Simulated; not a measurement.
# What PBE and HSE06 cost for Al48N47F

The system is a supercell of composition Al48N47F with a charge of +1 per cell. A run at the HSE06 level (96 atoms, 1×1×1 shifted k mesh) finished in 61 s, on one NVIDIA H100 GPU and 4 threads of an AMD EPYC 7R13 (Zen 3). Every run below took under five minutes.

Cell: 96 atoms, edges of 9.341, 10.787 and 9.967 Å, angles of 90°, 10.46 Å³ per atom. Single points with forces, populations and analysis of states, run with an electronic-structure code. Settings: a 1×1×1 shifted k mesh; spin-polarised; symmetry off. Hardware for each run: one NVIDIA H100 GPU and 4 threads of an AMD EPYC 7R13 (Zen 3).
- PBE (plane waves to 420 eV with PAW): 7.5 s; gap 0.99 eV, largest force 0.061 eV/Å, net moment 1.00 μB
- r²SCAN (plane waves to 500 eV with PAW): 11 s; gap 1.53 eV, largest force 0.202 eV/Å, net moment 1.00 μB
- HSE06 (plane waves to 420 eV with PAW; also fields on a grid): 61 s; gap 1.92 eV, largest force 0.167 eV/Å, net moment 1.00 μB

No ratio to PBE is drawn for r²SCAN or HSE06, since the runs differ in settings. The gap is 0.93 eV wider with HSE06 than with PBE.

The HSE06 run was launched with `dft run in.yaml --threads 4 --pin off --max-ram 42750MiB --runs-dir r --events-out ev --progress --plain --backend cuda --devices 0, --max-vram 37GiB`.

Times are wall-clock times, each measured once on a shared host, where other jobs can slow it. Other jobs may have used the GPU too. The program was a development build of December 2026, and later builds may differ in speed. With spin, its times can include a search for a lower state. Gaps lie between the cell's highest filled and lowest empty level on the k mesh. The results hold for the settings shown, and need not be converged.
